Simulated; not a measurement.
# Al2H4O2F2 at 3 levels of theory: results, times and hardware

Al2H4O2F2 has 10 atoms, and is taken here as neutral and with spin multiplicity 1. A run at the CCSD(T)/def2-SVP level (112 basis functions) needed 16 s, on 2 threads of an Arm Neoverse V1. Every run below took under a minute.

Neighbour distances include: Al–Al 2.82 Å, Al–F 1.66 Å, Al–O 1.82 to 1.88 Å, Al–H 1.58 Å. Single points, computed with an electronic-structure code. Each one ran with 2 threads of an Arm Neoverse V1.

| Method | Basis | Energy (hartree) | Correlation energy (hartree) | Wall time | Notes |
| --- | --- | --- | --- | --- | --- |
| MP2 | def2-TZVPP (264 functions) | −836.46079 | −1.15095 | 8.4 s | 14 frozen orbitals |
| CCSD(T) | def2-SVP (112 functions) | −835.61832 | −0.92498 | 16 s | 14 frozen orbitals |

No ratio is drawn from the two times, since the runs differ in settings.

Another geometry was used too. Neighbour distances include: Al–Al 2.70 Å, Al–F 1.64 Å, Al–O 1.81 to 1.83 Å, Al–H 1.54 Å. Single point, computed with an electronic-structure code. Settings: def2-SVP (112 functions); no search from other starts. r²SCAN-D4 took 2.5 s on 2 threads of an Arm Neoverse V1. Result: energy −837.09913 hartree, HOMO–LUMO gap 6.94 eV.

The CCSD(T)/def2-SVP run was launched with `dft run input.yaml --threads 2 --pin off --max-ram 5220MiB --events-out events.jsonl --progress --plain --runs-dir runs`.

Times are wall-clock times, each measured once on a shared host, where other jobs can slow it. The program was a development build of December 2026, and later builds may differ in speed. Unless noted, its times include a search for a lower state from other starts. The results hold for the settings shown, and need not be converged.
